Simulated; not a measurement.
# How long does CCSD(T) take for GeN4H8?

GeN4H8 has 13 atoms, and is taken here with a charge of +1 and with spin multiplicity 2. A run at the CCSD(T)/def2-TZVPP level (284 basis functions) needed 70 s, on one NVIDIA H100 GPU and 2 threads of an AMD EPYC 7R13 (Zen 3). Every run below took under five minutes.

Neighbour distances: Ge–N 1.82 to 1.83 Å, N–H 1.01 Å. Single points, computed with an electronic-structure code. Settings: unrestricted. Each run used one NVIDIA H100 GPU and 2 threads of an AMD EPYC 7R13 (Zen 3).

| Method | Basis | Energy (hartree) | Correlation energy (hartree) | Wall time | Notes |
| --- | --- | --- | --- | --- | --- |
| PBE-D4 | def2-TZVPP (284 functions) | −2300.12066 | – | 14 s |  |
| r²SCAN-D4 | def2-TZVPP (284 functions) | −2300.56371 | – | 24 s |  |
| B3LYP-D4 | def2-TZVPP (284 functions) | −2300.74543 | – | 23 s |  |
| PBE0-D4 | def2-TZVPP (284 functions) | −2300.16840 | – | 11 s |  |
| ωB97M-V | def2-TZVPP (284 functions) | −2300.45730 | – | 24 s |  |
| B2PLYP | def2-TZVPP (284 functions) | −2300.13027 | – | 25 s | 13 frozen orbitals |
| MP2 | def2-QZVPP (557 functions) | −2299.14392 | −1.38777 | 23 s | 13 frozen orbitals |
| CCSD(T) | def2-TZVPP (284 functions) | −2298.84754 | −1.14413 | 70 s | 13 frozen orbitals |

No ratio to PBE-D4/def2-TZVPP is drawn for the higher levels, because of different settings or searches for a lower state.

The CCSD(T)/def2-TZVPP run was launched with `dft run in.yaml --threads 2 --pin off --events-out ev --progress --plain --max-ram 32768MiB --backend cuda --devices 0, --max-vram 18GiB`.

Times are wall-clock times, each measured once on a host shared with other jobs, which makes it rough. Other jobs may have used the GPU too. The times of the program are those of a development build of December 2026. Unless noted, its times include a search for a lower state from other starts. The results hold for the settings shown, and need not be converged.
